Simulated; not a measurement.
# Timings for GaSi2H4OF: HF and r²SCAN

GaSi2H4OF (SMILES O=[SiH][Ga]([F])[SiH3]) has 9 atoms, and is taken here as neutral and with spin multiplicity 1. A run at the r²SCAN-D4/def2-SVP level (116 basis functions) needed 1.3 s, on 2 threads of an Intel Xeon 6975P-C (Granite Rapids).

Neighbour distances: Ga–Si 2.45 to 2.47 Å, Ga–F 1.81 Å, Si–O 1.51 Å, Si–H 1.47 to 1.49 Å. Single points, run with an electronic-structure code. Each one ran with 2 threads of an Intel Xeon 6975P-C (Granite Rapids).

| Method | Basis | Energy (hartree) | HOMO–LUMO gap (eV) | Wall time | Notes |
| --- | --- | --- | --- | --- | --- |
| r²SCAN-D4 | def2-SVP (116 functions) | −2680.63507 | 2.81 | 1.3 s | no search from other starts |
| HF | STO-3G (50 functions) | −2646.22420 | – | 0.34 s |  |

No ratio is drawn from the two times, since the runs differ in settings.

The r²SCAN-D4/def2-SVP run was launched with `dft run input.yaml --threads 2 --pin off --max-ram 4350MiB --events-out events.jsonl --progress --plain --runs-dir runs`.

Times are wall-clock times, each measured once on a shared host, where other jobs can slow it. The times of the program are those of a development build of December 2026. Unless noted, its times include a search for a lower state from other starts. Results belong to these settings; their convergence is not shown here.
